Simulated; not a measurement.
What HF and r²SCAN cost for C4H8BGa

C4H8BGa has 14 atoms, and is taken here as neutral and with spin multiplicity 1. A run at the r²SCAN-D4/def2-SVP level (142 basis functions) took 1.4 s, on 2 threads of an Intel Xeon 6975P-C (Granite Rapids). Every run below took under ten seconds.

Neighbour distances include: Ga–C 2.34 to 2.42 Å, C–C 1.26 to 1.37 Å, B–C 1.50 Å, C–H 1.07 to 1.09 Å. No bond of normal length joins C3H4BGa and CH4, which come within 2.85 Å. Single points, computed with an electronic-structure code. Each run used 2 threads of an Intel Xeon 6975P-C (Granite Rapids).

Method     Basis                     Energy (hartree)  HOMO–LUMO gap (eV)  Wall time  Notes
r²SCAN-D4  def2-SVP (142 functions)  −2106.35516       3.98                1.4 s      no search from other starts
HF         STO-3G (51 functions)     −2079.33643       –                   1.3 s

No cost ratio is given, since the runs differ in settings.

The r²SCAN-D4/def2-SVP run was launched with:
    dft run input.yaml --threads 2 --pin off --max-ram 5220MiB --events-out events.jsonl --progress --plain --runs-dir runs

Times are wall-clock times, each measured once on a shared host, where other jobs can slow it. The program was a development build of December 2026, and later builds may differ in speed. Unless noted, its times include a search for a lower state from other starts. Results belong to these settings; their convergence is not shown here.
